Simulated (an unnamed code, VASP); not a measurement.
# CH4: results and run times by method

The system is a crystal of composition CH4. A run at the HSE06 level (5 atoms, 4×4×4 k mesh) needed 3.6 s in the unnamed code, on 4 threads of an Arm Neoverse V2.

Cell: 5 atoms, space group I-43m, edges of 3.902 Å, angles of 109.5°, 9.15 Å³ per atom. Single points with forces, stress and bands on a path, computed with the unnamed code. Settings: no spin polarisation. Hardware for each run: 4 threads of an Arm Neoverse V2.

| Method | Basis | k mesh | Gap (eV) | Pressure (GPa) | Largest force (eV/Å) | Wall time | Notes |
| --- | --- | --- | --- | --- | --- | --- | --- |
| PBE | PAW, 420 eV | 8×8×8 | 7.95 | 2.0 | 0.185 | 0.71 s | also fields on a grid |
| r²SCAN | PAW, 500 eV | 8×8×8 | 8.50 | 0.2 | 0.038 | 1.0 s |  |
| HSE06 | PAW, 420 eV | 4×4×4 | 9.46 | 0.7 | 0.041 | 3.6 s |  |
| PBE0 | PAW, 420 eV | 4×4×4 | 10.23 | 0.7 | 0.043 | 3.5 s | also fields on a grid |
| r²SCAN0 | PAW, 500 eV | 4×4×4 | 10.51 | −0.6 | 0.188 | 4.7 s | also fields on a grid |

No ratio to PBE is drawn for the higher levels, since the runs differ in settings.

Starting cell: 5 atoms, space group I-43m, edges of 4.004 Å, angles of 109.5°, 9.88 Å³ per atom. Relaxations of cell and atoms, run with VASP 6.6.1. Settings: plane waves to 600 eV with PAW (C, H); an 8×8×8 k mesh; no spin polarisation.

| Method | Relaxed volume (Å³/atom) | Gap (eV) |
| --- | --- | --- |
| PBE-D3(BJ) | 9.82 | 7.82 |
| r²SCAN+rVV10 | 8.71 | 8.46 |

The cell relaxes to 8.71 Å³ per atom with r²SCAN+rVV10, against 9.82 with PBE-D3(BJ).

The HSE06 run was launched with `dft run input.yaml --threads 4 --pin off --max-ram 5529MiB --backend cpu --events-out ev --progress --plain --runs-dir out`.

Each time is the wall time of a single run on a shared host, where other jobs can slow it. The unnamed code was a development build of December 2026, and later builds may differ in speed. Gaps are read on the k mesh, which can miss the band edges. The results hold for the settings shown, and need not be converged.
